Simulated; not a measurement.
# C2H5NOSn at 11 levels of theory: results, times and hardware

C2H5NOSn has 10 atoms, and is taken here as neutral and with spin multiplicity 1. A run at the CCSD(T)/def2-TZVPP level (244 basis functions) needed 4.0 min, on 4 threads of an Arm Neoverse V1. Every run below took under five minutes.

Neighbour distances include: Sn–O 2.09 Å, Sn–N 1.99 Å, Sn–C 2.09 to 2.45 Å, C–O 1.34 Å. Single points, computed with an electronic-structure code. Settings: core potential. Each one ran with 4 threads of an Arm Neoverse V1.

| Method | Basis | Energy (hartree) | Correlation energy (hartree) | HOMO–LUMO gap (eV) | Dipole (D) | Wall time | Notes |
| --- | --- | --- | --- | --- | --- | --- | --- |
| BLYP-D4 | def2-TZVPP (244 functions) | −423.44810 | – | 3.53 | – | 2.2 s |  |
| revPBE-D4 | def2-TZVPP (244 functions) | −423.55474 | – | 3.65 | – | 2.0 s |  |
| B97M-V | def2-TZVPP (244 functions) | −423.52109 | – | 4.00 | – | 10 s |  |
| r²SCAN-D4 | def2-TZVPP (244 functions) | −423.51762 | – | 4.11 | 2.87 | 5.5 s | also forces |
| HSE06-D4 | def2-TZVPP (244 functions) | −423.30725 | – | 4.84 | – | 3.3 s |  |
| PBE0-D4 | def2-TZVPP (244 functions) | −423.31977 | – | 5.61 | – | 2.8 s |  |
| r²SCAN0-D4 | def2-TZVPP (244 functions) | −423.45685 | – | 5.92 | – | 4.8 s |  |
| PBE-QIDH | def2-TZVPP (244 functions) | −423.08621 | – | – | – | 6.5 s | 8 frozen orbitals |
| MP2 | def2-QZVPP (460 functions) | −422.72416 | −1.36048 | – | – | 22 s | 8 frozen orbitals |
| RPA@PBE | def2-TZVPP (244 functions) | −422.94700 | −1.66713 | – | – | 7.5 s | 8 frozen orbitals |
| CCSD(T) | def2-TZVPP (244 functions) | −422.50187 | −1.15052 | – | – | 4.0 min | 8 frozen orbitals |

At the same numerical settings on the same kind of machine, PBE-QIDH/def2-TZVPP took about 2.9 times as long as BLYP-D4/def2-TZVPP, RPA@PBE/def2-TZVPP about 3.4 times and CCSD(T)/def2-TZVPP about 110 times. No ratio to BLYP-D4/def2-TZVPP is drawn for r²SCAN-D4/def2-TZVPP or MP2/def2-QZVPP, since the runs differ in settings.

The CCSD(T)/def2-TZVPP run was launched with `dft run in.yaml --threads 4 --pin off --events-out ev --progress --plain --max-ram 10444MiB`.

Each time is the wall time of a single run on a shared host, where other jobs can slow it. The times of the program are those of a development build of December 2026. Unless noted, its times include a search for a lower state from other starts. Results belong to these settings; their convergence is not shown here.
